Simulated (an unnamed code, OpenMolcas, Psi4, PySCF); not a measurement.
# C3H5Cl at 16 levels of theory: results, times and hardware

C3H5Cl has 9 atoms, and is taken here with a charge of +1 and with spin multiplicity 2. A run at the CCSD(T)/def2-SVP level (85 basis functions) took 83 s in the unnamed code, on 1 thread of an Arm Neoverse V1.

Neighbour distances: C–Cl 1.74 Å, C–C 1.32 to 1.49 Å, C–H 1.08 to 1.09 Å. Single points, run with the unnamed code. Settings: def2-SVP (85 functions); unrestricted. Each run used 1 thread of an Arm Neoverse V1.

| Method | Energy (hartree) | Correlation energy (hartree) | Wall time | Notes |
| --- | --- | --- | --- | --- |
| PBE | −576.58056 | – | 11 s |  |
| SVWN5 | −574.33442 | – | 6.6 s |  |
| r²SCAN | −576.82610 | – | 25 s |  |
| HF | −575.44605 | – | 4.5 s |  |
| B3LYP | −576.94508 | – | 16 s |  |
| HSE06 | −576.61766 | – | 16 s |  |
| ωB97M-V | −576.83614 | – | 2.2 min |  |
| PBE-QIDH | −576.47301 | – | 17 s | 8 frozen orbitals |
| MP2 | −575.95382 | −0.50777 | 6.0 s | 8 frozen orbitals |
| RPA@PBE | −576.28347 | −0.87815 | 22 s | 8 frozen orbitals |
| CCSD(T) | −576.02432 | −0.57828 | 83 s | 8 frozen orbitals |

No ratio to PBE is drawn for the higher levels, because of different settings or searches for a lower state. MP2 gives 88 % of the correlation energy of CCSD(T).

The geometry is the same as above. Single points, run with Psi4 1.11. Settings: def2-SVP (85 functions); unrestricted.

| Method | Energy (hartree) | Correlation energy (hartree) | Hardware | Notes |
| --- | --- | --- | --- | --- |
| PBE | −576.58056 | – | 1 thread, Intel Xeon 6975P-C (Granite Rapids) |  |
| r²SCAN | −576.82604 | – | 1 thread, Intel Xeon 6975P-C (Granite Rapids) | also forces |
| HF | −575.44605 | – | 1 thread, AMD EPYC 7R43 (Zen 3) | also forces |
| B3LYP | −576.94508 | – | 1 thread, Intel Xeon 6975P-C (Granite Rapids) | also forces |
| DSD-PBEP86 | −576.31215 | – | 1 thread, Intel Xeon 6975P-C (Granite Rapids) | 8 frozen orbitals; density fitting for correlation |
| MP2 | −575.95382 | −0.50777 | 1 thread, AMD EPYC 7R43 (Zen 3) | 8 frozen orbitals |
| MP3 | −575.99657 | −0.55052 | 1 thread, Intel Xeon 6975P-C (Granite Rapids) | 8 frozen orbitals |
| CCSD(T) | −576.02432 | −0.57828 | 1 thread, AMD EPYC 7R43 (Zen 3) | 8 frozen orbitals |

MP2 gives 88 % of the correlation energy of CCSD(T).

The geometry is the same as above. Single points, run with PySCF 2.14.0. Settings: def2-SVP (85 functions); unrestricted.

| Method | Energy (hartree) | Correlation energy (hartree) | Hardware | Notes |
| --- | --- | --- | --- | --- |
| revPBE | −576.81667 | – | 1 thread, Intel Xeon Platinum 8175M (Skylake) |  |
| r²SCAN | −576.82609 | – | 1 thread, Intel Xeon Platinum 8175M (Skylake) |  |
| PBE0 | −576.63224 | – | 1 thread, Intel Xeon Platinum 8175M (Skylake) |  |
| B2PLYP | −576.64083 | – | 1 thread, Intel Xeon Platinum 8175M (Skylake) | 8 frozen orbitals |
| CCSD(T) | −576.02432 | −0.57828 | 1 thread, Arm Neoverse V2 | 8 frozen orbitals |

The geometry is the same as above. Single points, computed with OpenMolcas 26.06. Settings: def2-SVP (85 functions). Each run used 1 thread of an Arm Neoverse V1.

| Method | Energy (hartree) | Notes |
| --- | --- | --- |
| PBE | −576.58056 | unrestricted |
| r²SCAN | −576.82610 | unrestricted |
| HF | −575.44605 | unrestricted |
| B3LYP | −576.94508 | unrestricted |
| CCSD(T) | −576.02429 | 8 frozen orbitals; restricted open-shell |

The CCSD(T) (unnamed code) run was launched with `dft run job.yaml --threads 1 --pin off --max-ram 3480MiB --events-out events.jsonl --progress --plain --runs-dir runs`.

Each time is the wall time of a single run on a host shared with other jobs, which makes it rough. The times of the unnamed code are those of a development build of December 2026. Unless noted, its times include a search for a lower state from other starts. The results hold for the settings shown, and need not be converged.
